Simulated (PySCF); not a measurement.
# Timings for C4H9NSi: HCTH407 and PBE0

C4H9NSi (SMILES CC#CCN[SiH3]) has 15 atoms, and is taken here as neutral and with spin multiplicity 1. A TDDFT calculation at the PBE0/def2-SVPD level (196 basis functions) took 35 s in PySCF, on 1 thread of an Arm Neoverse V1.

Neighbour distances include: Si–N 1.72 Å, C–N 1.45 Å, C–C 1.20 to 1.46 Å, Si–H 1.46 to 1.47 Å. TDDFT calculations with polarisability, computed with PySCF 2.14.0 (with in-house routines). Settings: density fitting. Hardware for each run: 1 thread of an Arm Neoverse V1.

| Method | Basis | Lowest singlet excitation (eV) | HOMO–LUMO gap (eV) | Wall time | Notes |
| --- | --- | --- | --- | --- | --- |
| HCTH407 | def2-TZVP (246 functions) | 5.18 | 5.06 | 30 s | 1 singlet |
| PBE0 | def2-SVPD (196 functions) | 5.82 | 7.12 | 35 s | 6 singlets and 2 triplets |

No cost ratio is given, since the runs differ in settings.

Times are wall-clock times, each measured once on a host shared with other jobs, which makes it rough. Results belong to these settings; their convergence is not shown here.
